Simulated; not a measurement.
# Timings for CH5BClNO: PBE, CCSD(T) and more

CH5BClNO (SMILES NCB(O)Cl) has 10 atoms, and is taken here as neutral and with spin multiplicity 1. A run at the CCSD(T)/def2-TZVPP level (236 basis functions) took 95 s, on 4 threads of an Arm Neoverse V2. Every run below took under five minutes.

Neighbour distances include: B–Cl 1.77 Å, C–N 1.45 Å, B–O 1.35 Å, B–C 1.57 Å. Single points, run with an electronic-structure code. Each run used 4 threads of an Arm Neoverse V2.

| Method | Basis | Energy (hartree) | Correlation energy (hartree) | HOMO–LUMO gap (eV) | Dipole (D) | Wall time | Notes |
| --- | --- | --- | --- | --- | --- | --- | --- |
| PBE-D4 | def2-TZVPP (236 functions) | −655.90920 | – | 4.45 | 2.78 | 1.9 s | also forces |
| r²SCAN-D4 | def2-TZVPP (236 functions) | −656.19592 | – | 5.16 | 2.89 | 3.7 s | also forces |
| PBE0-D4 | def2-TZVPP (236 functions) | −655.96143 | – | 7.00 | – | 2.1 s |  |
| ωB97M-V | def2-TZVPP (236 functions) | −656.23617 | – | 11.19 | 2.90 | 8.0 s | also forces |
| ωB97X-V | def2-TZVPP (236 functions) | −656.20548 | – | 11.74 | – | 5.5 s |  |
| B2PLYP | def2-TZVPP (236 functions) | −656.04967 | – | – | – | 4.0 s | 9 frozen orbitals |
| MP2 | def2-QZVPP (448 functions) | −655.47468 | −0.98486 | – | – | 15 s | 9 frozen orbitals |
| CCSD(T) | def2-TZVPP (236 functions) | −655.45730 | −0.98955 | – | – | 95 s | 9 frozen orbitals |

With matching settings and hardware, r²SCAN-D4/def2-TZVPP took about 2.0 times as long as PBE-D4/def2-TZVPP, and ωB97M-V/def2-TZVPP about 4.2 times. No ratio to PBE-D4/def2-TZVPP is drawn for the other higher levels, since the runs differ in settings.

The CCSD(T)/def2-TZVPP run was launched with `dft run in.yaml --threads 4 --pin off --events-out ev --progress --plain --max-ram 10444MiB`.

Each time is the wall time of a single run on a host shared with other jobs, which makes it rough. The program was a development build of December 2026, and later builds may differ in speed. Unless noted, its times include a search for a lower state from other starts. Results belong to these settings; their convergence is not shown here.
